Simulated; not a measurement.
TiSnAs at 2 levels of theory: results, times and hardware

The system is a crystal of composition TiSnAs. A relaxation of cell and atoms at the r²SCAN level (6 atoms, 10×10×6 k mesh) finished in 4.0 min, on 1 thread of an Arm Neoverse V2. Every run below took under five minutes.

Starting cell: 6 atoms, space group P4/nmm, edges of 3.767, 3.767 and 8.192 Å, angles of 90°, 19.37 Å³ per atom. Relaxation of cell and atoms, computed with an electronic-structure code. Settings: plane waves to 500 eV with PAW; a 10×10×6 k mesh; no spin polarisation. r²SCAN took 4.0 min on 1 thread of an Arm Neoverse V2. Result: relaxed volume 19.34 Å³/atom, no gap.

Starting cell: 6 atoms, space group P4/nmm, edges of 3.728, 3.728 and 8.122 Å, angles of 90°, 18.81 Å³ per atom. Relaxation of cell and atoms, computed with an electronic-structure code. Settings: plane waves to 420 eV with PAW; a 10×10×6 k mesh; no spin polarisation. PBEsol took 2.1 min on 1 thread of an Arm Neoverse V1. Result: relaxed volume 18.81 Å³/atom, no gap.

The r²SCAN run was launched with:
    dft run input.yaml --threads 1 --pin off --max-ram 2560MiB --backend cpu --events-out ev --progress --plain --runs-dir out

Each time is the wall time of a single run on a shared host, where other jobs can slow it. The times of the program are those of a development build of December 2026. Results belong to these settings; their convergence is not shown here.
